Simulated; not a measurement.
How long does PBE0 take for Cu13Cl2?

Cu13Cl2 has 15 atoms, and is taken here as neutral and with spin multiplicity 2. A run at the PBE0-D4/def2-TZVP level (659 basis functions) finished in 48 s, on one NVIDIA H100 GPU and 2 threads of an AMD EPYC 7R13 (Zen 3), building on an earlier run.

Neighbour distances: Cu–Cu 2.36 to 2.67 Å, Cu–Cl 2.32 to 2.51 Å. Single points, computed with an electronic-structure code. Settings: unrestricted; no search from other starts. Hardware for each run: one NVIDIA H100 GPU and 2 threads of an AMD EPYC 7R13 (Zen 3).

Method      Basis                      Energy (hartree)  Dipole (D)  Wall time  Notes
BLYP-D4     def2-TZVP (659 functions)  −22249.26471      –           16 s       density fitting; started from an earlier run
PBE-D4      def2-TZVP (659 functions)  −22244.50600      1.71        18 s       density fitting; started from an earlier run; also forces
r²SCAN-D4   def2-TZVP (659 functions)  −22247.76543      1.88        21 s       density fitting; started from an earlier run; also forces
HF          def2-TZVP (659 functions)  −22225.30765      –           43 s       density fitting; started from an earlier run
B3LYP-D4    6-31G (377 functions)      −22244.59608      –           32 s
PBE0-D4     def2-TZVP (659 functions)  −22244.40635      –           48 s       density fitting; started from an earlier run
r²SCAN0-D4  def2-TZVP (659 functions)  −22246.94497      –           31 s       density fitting; started from an earlier run

No ratio to PBE-D4/def2-TZVP is drawn for the higher levels, because of different settings or a start from an earlier run. ⟨S²⟩ of the unrestricted determinant reaches 1.92, against 0.75 for a pure spin state.

The PBE0-D4/def2-TZVP run was launched with:
    dft run in.yaml --threads 2 --pin off --events-out ev --progress --plain --max-ram 32768MiB --backend cuda --devices 0, --max-vram 18GiB

Times are wall-clock times, each measured once on a host shared with other jobs, which makes it rough. Other jobs may have used the GPU too. The times of the program are those of a development build of December 2026. The results hold for the settings shown, and need not be converged.
